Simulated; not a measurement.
# The cost of calculations on Cs7TiPb8Br24

The system is a supercell of composition Cs7TiPb8Br24 with a charge of +2 per cell. A run at the HSE06 level (40 atoms, 1×1×1 shifted k mesh) took 54 s, on one NVIDIA GB300 GPU and 8 threads of an Arm Neoverse V2. Every run below took under five minutes.

Cell: 40 atoms, edges of 11.763 Å, angles of 90°, 40.69 Å³ per atom. Single point with forces, populations and analysis of states, run with an electronic-structure code. Settings: plane waves to 420 eV with PAW; a 1×1×1 shifted k mesh; spin-polarised; symmetry off. HSE06 took 54 s on one NVIDIA GB300 GPU and 8 threads of an Arm Neoverse V2. Result: largest force 0.220 eV/Å.

At one k point in this cell, the results of HSE06 may be off.

Starting cell: 40 atoms, edges of 11.763 Å, angles of 90°, 40.69 Å³ per atom. Its atoms' positions may differ from those above. Relaxation of the atoms, run with an electronic-structure code. Further output: populations. Settings: plane waves to 420 eV with PAW; a 1×1×1 shifted k mesh; spin-polarised; symmetry off. PBEsol took 78 s on one NVIDIA GB300 GPU and 8 threads of an Arm Neoverse V2. Result: gap 0.56 eV, net moment 1.00 μB.

The HSE06 run was launched with `dft run in.yaml --threads 8 --pin off --max-ram 118750MiB --runs-dir r --events-out ev --progress --plain --backend cuda --devices 0,`.

Each time is the wall time of a single run on a shared host, where other jobs can slow it. Other jobs may have used the GPU too. The times of the program are those of a development build of December 2026. With spin, its times can include a search for a lower state. Gaps lie between the cell's highest filled and lowest empty level on the k mesh. The results hold for the settings shown, and need not be converged.
